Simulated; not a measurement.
# How long does r²SCAN take for CHOSb?

CHOSb has 4 atoms, and is taken here as neutral and with spin multiplicity 1. A run at the r²SCAN-D4/def2-SVP level (59 basis functions) needed 1.1 s, on 2 threads of an Arm Neoverse V2. Every run below took under ten seconds.

Neighbour distances: C–Sb 2.14 Å, C–O 1.20 Å, C–H 1.10 Å. Single points, run with an electronic-structure code. Each run used 2 threads of an Arm Neoverse V2.

| Method | Basis | Energy (hartree) | Wall time | Notes |
| --- | --- | --- | --- | --- |
| r²SCAN-D4 | def2-SVP (59 functions) | −354.02837 | 1.1 s | no search from other starts; core potential |
| HF | STO-3G (38 functions) | −6363.07707 | 0.43 s |  |

No cost ratio is given, since the runs differ in settings.

The r²SCAN-D4/def2-SVP run was launched with `dft run input.yaml --threads 2 --pin off --max-ram 4350MiB --events-out events.jsonl --progress --plain --runs-dir runs`.

Each time is the wall time of a single run on a shared host, where other jobs can slow it. The times of the program are those of a development build of December 2026. Unless noted, its times include a search for a lower state from other starts. Results belong to these settings; their convergence is not shown here.
